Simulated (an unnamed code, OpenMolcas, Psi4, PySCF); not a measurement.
# VOF3: results and run times by method

VOF3 has 5 atoms, and is taken here with a charge of +1 and with spin multiplicity 2.

Neighbour distances: V–F 1.71 Å, V–O 1.54 Å. Single points, run with Psi4 1.11. Settings: def2-SVP (87 functions); unrestricted.

| Method | Energy (hartree) | Correlation energy (hartree) | Wall time | Hardware | Notes |
| --- | --- | --- | --- | --- | --- |
| PBE | −1317.52358 | – | 25 s | 1 thread, Intel Xeon Platinum 8488C (Sapphire Rapids) |  |
| r²SCAN | −1317.88858 | – | 45 s | 1 thread, Intel Xeon 6975P-C (Granite Rapids) |  |
| HF | −1315.12740 | – | 16 s | 1 thread, AMD EPYC 7R43 (Zen 3) |  |
| HSE06 | −1317.49980 | – | 98 s | 1 thread, Intel Xeon Platinum 8488C (Sapphire Rapids) | also forces |
| PBE0 | −1317.44185 | – | 26 s | 1 thread, Intel Xeon 6975P-C (Granite Rapids) |  |
| ωB97M-V | −1317.81402 | – | 2.0 min | 1 thread, Intel Xeon Platinum 8488C (Sapphire Rapids) |  |
| DSD-PBEP86 | −1316.89278 | – | 20 s | 1 thread, Intel Xeon 6975P-C (Granite Rapids) | 9 frozen orbitals; density fitting for correlation |
| MP2 | −1316.34329 | −1.21589 | 11 s | 1 thread, AMD EPYC 7R43 (Zen 3) | 9 frozen orbitals |
| MP3 | −1316.19360 | −1.06620 | 16 s | 1 thread, Intel Xeon 6975P-C (Granite Rapids) | 9 frozen orbitals |
| CCSD | −1316.26930 | −1.14190 | 2.4 min | 1 thread, Intel Xeon Platinum 8559C (Emerald Rapids) | 9 frozen orbitals |

With matching settings and hardware, PBE0 took about 0.57 times as long as r²SCAN. A ratio under one can come from fewer iterations or a quieter host. No ratio to r²SCAN is drawn for the other higher levels, since the runs differ in hardware or settings. MP2 gives 106 % of the correlation energy of CCSD. The T1 diagnostic reaches 0.062, so coupled cluster is less dependable here than usual.

The geometry is the same as above. Single points, run with PySCF 2.14.0. Settings: def2-SVP (87 functions); unrestricted. Hardware for each run: 1 thread of an AMD EPYC 9R45 (Zen 5).

| Method | Energy (hartree) | Correlation energy (hartree) | Notes |
| --- | --- | --- | --- |
| PBE | −1317.52358 | – |  |
| r²SCAN | −1317.88891 | – |  |
| PBE0 | −1317.44188 | – |  |
| B2PLYP | −1317.52809 | – | 9 frozen orbitals |
| CCSD(T) | −1316.35229 | −1.22489 | 9 frozen orbitals |

The geometry is the same as above. Single points, run with OpenMolcas 26.06. Settings: def2-SVP (87 functions); unrestricted. Hardware for each run: 1 thread of an Arm Neoverse V2.

| Method | Energy (hartree) |
| --- | --- |
| PBE | −1317.52358 |
| r²SCAN | −1317.88910 |
| HF | −1315.15779 |
| PBE0 | −1317.44185 |

The geometry is the same as above. Single points, computed with the unnamed code. Settings: def2-SVP (87 functions); unrestricted. Each run used 1 thread of an AMD EPYC 7R43 (Zen 3).

| Method | Energy (hartree) | Correlation energy (hartree) | Notes |
| --- | --- | --- | --- |
| PBE | −1317.52358 | – |  |
| r²SCAN | −1317.88889 | – |  |
| HF | −1315.17785 | – |  |
| PBE0 | −1317.44188 | – |  |
| MP2 | −1316.24870 | −1.07084 | 9 frozen orbitals |
| CCSD(T) | −1316.37245 | −1.19459 | 9 frozen orbitals |

No ratio to PBE is drawn for the higher levels, because of different settings or searches for a lower state. ⟨S²⟩ of the unrestricted determinant reaches 1.45, against 0.75 for a pure spin state. MP2 gives 90 % of the correlation energy of CCSD(T). The T1 diagnostic reaches 0.082, so coupled cluster is less dependable here than usual.

The CCSD(T) (PySCF) run was launched with `OMP_NUM_THREADS=1 python calc.py`.

Each time is the wall time of a single run on a shared host, where other jobs can slow it. The results hold for the settings shown, and need not be converged.
